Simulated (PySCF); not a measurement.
# How long does PBE0 take for C6H11ClOSi?

C6H11ClOSi (SMILES CCO[Si]1(Cl)CC=CC1) has 20 atoms, and is taken here as neutral and with spin multiplicity 1. An NMR calculation at the PBE0/pcSseg-1 level (222 basis functions) needed 26 s in PySCF, on 1 thread of an AMD EPYC 9B45 (Zen 5). Every run below took under a minute.

Neighbour distances include: Si–Cl 2.08 Å, Si–O 1.65 Å, Si–C 1.87 to 1.88 Å, C–O 1.41 Å. NMR calculations, run with PySCF 2.14.0 (with in-house routines). Settings: pcSseg-1 (222 functions); density fitting. Each run used 1 thread of an AMD EPYC 9B45 (Zen 5).

| Method | Mean C shielding (ppm) | Mean H shielding (ppm) | HOMO–LUMO gap (eV) | Wall time | Notes |
| --- | --- | --- | --- | --- | --- |
| PBE | 112.9 | 28.44 | 5.45 | 38 s |  |
| PBE0 | 117.8 | 28.57 | 7.62 | 26 s | also field gradients |

No ratio is drawn from the two times, since the runs differ in settings.

Times are wall-clock times, each measured once on a host shared with other jobs, which makes it rough. Results belong to these settings; their convergence is not shown here.
